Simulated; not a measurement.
AlNHOCl: results and run times by method

AlNHOCl (SMILES [Cl][AlH-]1[N]=[O+]1) has 5 atoms, and is taken here as neutral and with spin multiplicity 3, which need not be its ground state. A run at the CCSD(T)/def2-TZVPP level (160 basis functions) took 7.8 min, on 1 thread of an Arm Neoverse V2. Every run below took under ten minutes.

Neighbour distances include: Al–Cl 2.08 Å, Al–O 1.91 Å, Al–N 1.97 Å, N–O 1.27 Å. Single point, run with an electronic-structure code. Settings: def2-TZVPP (160 functions); unrestricted. CCSD(T) (12 frozen orbitals) took 7.8 min on 1 thread of an Arm Neoverse V2. Result: energy −832.11923 hartree, correlation energy −0.70584 hartree.

Another geometry was used too. Neighbour distances include: Al–Cl 2.02 Å, Al–O 1.87 Å, Al–N 1.88 Å, N–O 1.26 Å. Single point, computed with an electronic-structure code. Settings: def2-SVP (69 functions); unrestricted; no search from other starts. r²SCAN-D4 took 3.0 s on 1 thread of an Arm Neoverse V2. Result: energy −832.75358 hartree.

The CCSD(T)/def2-TZVPP run was launched with:
    dft run input.yaml --threads 1 --pin off --max-ram 2610MiB --events-out events.jsonl --progress --plain --runs-dir runs

Each time is the wall time of a single run on a shared host, where other jobs can slow it. The times of the program are those of a development build of December 2026. Unless noted, its times include a search for a lower state from other starts. Results belong to these settings; their convergence is not shown here.
